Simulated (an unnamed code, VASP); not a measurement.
# Timings for InSn23O47: PBE, HSE06 and more

The system is a supercell of composition InSn23O47 with a charge of −1 per cell. A run at the HSE06 level (71 atoms, 1×1×1 k mesh) took 91 s in the unnamed code, on 8 threads of an Intel Xeon Platinum 8259CL (Cascade Lake), building on an earlier run.

Cell: 71 atoms, edges of 9.655, 9.655 and 9.714 Å, angles of 90°, 12.75 Å³ per atom. Single points with forces, run with the unnamed code. Settings: a 1×1×1 k mesh; no spin polarisation. Each one ran with 8 threads of an Intel Xeon Platinum 8259CL (Cascade Lake).

| Method | Basis | Gap (eV) | Largest force (eV/Å) | Wall time | Notes |
| --- | --- | --- | --- | --- | --- |
| PBE | PAW (an earlier set), 420 eV | 2.12 | 0.033 | 3.3 s | started from an earlier run |
| r²SCAN | PAW (an earlier set), 500 eV | 2.05 | 0.156 | 11 s |  |
| HSE06 | PAW (an earlier set), 420 eV | 2.30 | 0.200 | 91 s | started from an earlier run; also populations and analysis of states |

No ratio to PBE is drawn for r²SCAN or HSE06, since the runs differ in settings. The gap is 0.18 eV wider with HSE06 than with PBE. At one k point in this cell, the results of HSE06 may be off.

The cell is the same as above. Single points with forces, stress and fields on a grid, run with VASP 6.6.1. Settings: plane waves to 580 eV with PAW (In_d, O, Sn_d); a 1×1×1 k mesh; no spin polarisation.

| Method | Largest force (eV/Å) | Hardware |
| --- | --- | --- |
| r²SCAN | 0.196 | 1 MPI rank, Intel Xeon Platinum 8375C (Ice Lake) |
| r²SCAN | 0.196 | 1 × NVIDIA H100 + 1 MPI rank, AMD EPYC 7R13 (Zen 3) |

The HSE06 run was launched with `dft run input.yaml --threads 8 --pin off --max-ram 19783MiB --backend cpu --events-out ev --progress --plain --runs-dir out`.

Times are wall-clock times, each measured once on a shared host, where other jobs can slow it. The unnamed code was a development build of December 2026, and later builds may differ in speed. Gaps lie between the cell's highest filled and lowest empty level on the k mesh. Results belong to these settings; their convergence is not shown here.
